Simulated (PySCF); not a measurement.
# What BP86 and B3LYP cost for C11H8BrF

C11H8BrF (SMILES FCc1cccc2ccc(Br)cc12) has 21 atoms, and is taken here as neutral and with spin multiplicity 1. A run at the B3LYP/def2-SVP level (240 basis functions) took 27 s in PySCF, on 1 thread of an Arm Neoverse V2. Every run below took under a minute.

Neighbour distances: C–Br 1.91 Å, C–F 1.38 Å, C–C 1.37 to 1.50 Å, C–H 1.08 to 1.10 Å. Single point, run with PySCF 2.14.0 (with in-house routines). Settings: def2-SVP (240 functions); density fitting. B3LYP took 27 s on 1 thread of an Arm Neoverse V2. Result: energy −3097.32267 hartree, HOMO–LUMO gap 4.66 eV, dipole 2.89 D.

Another geometry was used too. Neighbour distances: C–Br 1.91 Å, C–F 1.37 Å, C–C 1.37 to 1.51 Å, C–H 1.08 to 1.10 Å. Single point, run with PySCF 2.14.0 (with in-house routines). Settings: 6-31G* (216 functions); density fitting. BP86 took 48 s on 1 thread of an Arm Neoverse V2. Result: energy −3097.92998 hartree, HOMO–LUMO gap 3.35 eV, dipole 2.99 D.

Each time is the wall time of a single run on a shared host, where other jobs can slow it. The results hold for the settings shown, and need not be converged.
